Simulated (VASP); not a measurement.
# Ti2MnNi: results and run times by method

The system is a crystal of composition Ti2MnNi. A run at the r²SCAN level (4 atoms, 14×14×14 k mesh) finished in 12 min in VASP, with 4 MPI ranks on an Intel Xeon Platinum 8488C (Sapphire Rapids).

Cell: 4 atoms, space group Fm-3m, edges of 4.208 Å, angles of 60°, 13.17 Å³ per atom. Single points with populations, computed with VASP 6.6.1. Settings: spin-polarised.

| Method | Basis | k mesh | Gap (eV) | Pressure (GPa) | Wall time | Hardware |
| --- | --- | --- | --- | --- | --- | --- |
| PBE | PAW (Mn_pv, Ni, Ti_sv), 600 eV | 6×6×6 | none | 2.3 | 66 s | 1 MPI rank, Intel Xeon 6975P-C (Granite Rapids) |
| r²SCAN | PAW (Mn_pv, Ni, Ti_sv), 660 eV | 14×14×14 | none | −0.7 | 12 min | 4 MPI ranks, Intel Xeon Platinum 8488C (Sapphire Rapids) |

No cost ratio is given, since the runs differ in hardware and settings. The time of r²SCAN includes a first step with PBE, which took 2.9 min.

Each step of the r²SCAN run was launched with `mpirun -np 4 vasp_std > vasp.out`.

Each time is the wall time of a single run on a shared host, where other jobs can slow it. Some runs may not have reached the lowest state. The results hold for the settings shown, and need not be converged.
